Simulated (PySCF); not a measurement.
# How long does B3LYP take for C9H20?

C9H20 (SMILES CCC(C)C(C)C(C)C) has 29 atoms, and is taken here as neutral and with spin multiplicity 1. An NMR calculation at the B3LYP/6-31G* level (166 basis functions) needed 38 s in PySCF, on 1 thread of an Arm Neoverse N1. Every run below took under a minute.

Neighbour distances: C–C 1.52 to 1.55 Å, C–H 1.09 to 1.10 Å. NMR calculations, run with PySCF 2.14.0 (with in-house routines). Settings: 6-31G* (166 functions); density fitting. Each run used 1 thread of an Arm Neoverse N1.

| Method | Mean C shielding (ppm) | Mean H shielding (ppm) | HOMO–LUMO gap (eV) | Wall time |
| --- | --- | --- | --- | --- |
| B3LYP | 165.7 | 31.35 | 9.99 | 38 s |
| PBE0 | 170.9 | 31.28 | 10.54 | 54 s |

No ratio is drawn from the two times, since the runs differ in settings.

Times are wall-clock times, each measured once on a shared host, where other jobs can slow it. The results hold for the settings shown, and need not be converged.
